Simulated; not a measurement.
# How long does r²SCAN take for CHF2MgSi?

CHF2MgSi has 6 atoms, and is taken here with a charge of −1 and with spin multiplicity 1. A run at the r²SCAN-D4/def2-SVPD level (119 basis functions) finished in 3.6 s, on 2 threads of an Intel Xeon at 2.5 GHz (Skylake/Cascade Lake).

Neighbour distances include: Mg–Si 2.55 Å, Mg–F 1.81 Å, Si–C 1.71 Å, Mg–C 2.33 Å. Single points, computed with an electronic-structure code. Hardware for each run: 2 threads of an Intel Xeon at 2.5 GHz (Skylake/Cascade Lake).

| Method | Basis | Energy (hartree) | Wall time | Notes |
| --- | --- | --- | --- | --- |
| r²SCAN-D4 | def2-SVPD (119 functions) | −727.52315 | 3.6 s | no search from other starts |
| HF | STO-3G (34 functions) | −716.42498 | 0.39 s |  |

No ratio is drawn from the two times, since the runs differ in settings.

The r²SCAN-D4/def2-SVPD run was launched with `dft run input.yaml --threads 2 --pin off --max-ram 4350MiB --events-out events.jsonl --progress --plain --runs-dir runs`.

Times are wall-clock times, each measured once on a host shared with other jobs, which makes it rough. The times of the program are those of a development build of December 2026. Unless noted, its times include a search for a lower state from other starts. The results hold for the settings shown, and need not be converged.
